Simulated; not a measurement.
What r²SCAN and CCSD(T) cost for CH5LiOSi

CH5LiOSi (SMILES [CH3][Li-][O+]=[SiH2]) has 9 atoms, and is taken here as neutral and with spin multiplicity 1. A run at the CCSD(T)/def2-TZVP level (143 basis functions) needed 65 s, on 1 thread of an Arm Neoverse N1.

Neighbour distances include: Si–O 1.52 Å, Li–O 1.89 Å, Li–C 1.97 Å, Si–H 1.45 Å. Single points, computed with an electronic-structure code. Each run used 1 thread of an Arm Neoverse N1.

Method     Basis                    Energy (hartree)  Wall time  Notes
r²SCAN-D4  def2-SVP (80 functions)  −413.04008        6.0 s      no search from other starts
HF         STO-3G (29 functions)    −407.03950        0.22 s

No ratio is drawn from the two times, since the runs differ in settings.

Another geometry was used too. Neighbour distances include: Si–O 1.55 Å, Li–O 1.81 Å, Li–C 2.03 Å, Si–H 1.48 Å. Single point, run with an electronic-structure code. Settings: def2-TZVP (143 functions). CCSD(T) (7 frozen orbitals) took 65 s on 1 thread of an Arm Neoverse N1. Result: energy −412.69425 hartree, correlation energy −0.63456 hartree.

The CCSD(T)/def2-TZVP run was launched with:
    dft run input.yaml --threads 1 --pin off --max-ram 2610MiB --events-out events.jsonl --progress --plain --runs-dir runs

Times are wall-clock times, each measured once on a host shared with other jobs, which makes it rough. The times of the program are those of a development build of December 2026. Unless noted, its times include a search for a lower state from other starts. The results hold for the settings shown, and need not be converged.
